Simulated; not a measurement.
# C2H8AlFSi: results and run times by method

C2H8AlFSi (SMILES C[CH2][Al]([F])[SiH3]) has 13 atoms, and is taken here as neutral and with spin multiplicity 1. A run at the CCSD(T)/def2-TZVPP level (289 basis functions) finished in 4.1 min, on 4 threads of an Arm Neoverse V1.

Neighbour distances include: Al–Si 2.46 Å, Al–F 1.66 Å, Al–C 1.95 Å, C–C 1.53 Å. Single points, computed with an electronic-structure code. Each one ran with 4 threads of an Arm Neoverse V1.

| Method | Basis | Energy (hartree) | Correlation energy (hartree) | HOMO–LUMO gap (eV) | Dipole (D) | Wall time | Notes |
| --- | --- | --- | --- | --- | --- | --- | --- |
| PBE-D4 | def2-TZVPP (289 functions) | −712.46135 | – | 4.04 | 1.73 | 3.2 s | also forces |
| r²SCAN-D4 | def2-TZVPP (289 functions) | −712.81222 | – | 4.49 | 1.71 | 6.5 s | also forces |
| PBE0-D4 | def2-TZVPP (289 functions) | −712.53047 | – | 5.93 | – | 4.0 s |  |
| ωB97M-V | def2-TZVPP (289 functions) | −712.83568 | – | 9.62 | 1.70 | 16 s | also forces |
| ωB97X-V | def2-TZVPP (289 functions) | −712.81614 | – | 10.11 | – | 11 s |  |
| B2PLYP | def2-TZVPP (289 functions) | −712.58732 | – | – | – | 7.5 s | 13 frozen orbitals |
| MP2 | def2-QZVPP (551 functions) | −711.74797 | −0.87078 | – | – | 30 s | 13 frozen orbitals |
| CCSD(T) | def2-TZVPP (289 functions) | −711.74651 | −0.89415 | – | – | 4.1 min | 13 frozen orbitals |

With matching settings and hardware, r²SCAN-D4/def2-TZVPP took about 2.0 times as long as PBE-D4/def2-TZVPP, and ωB97M-V/def2-TZVPP about 4.8 times. No ratio to PBE-D4/def2-TZVPP is drawn for the other higher levels, since the runs differ in settings.

The CCSD(T)/def2-TZVPP run was launched with `dft run in.yaml --threads 4 --pin off --events-out ev --progress --plain --max-ram 10444MiB`.

Each time is the wall time of a single run on a shared host, where other jobs can slow it. The program was a development build of December 2026, and later builds may differ in speed. Unless noted, its times include a search for a lower state from other starts. Results belong to these settings; their convergence is not shown here.
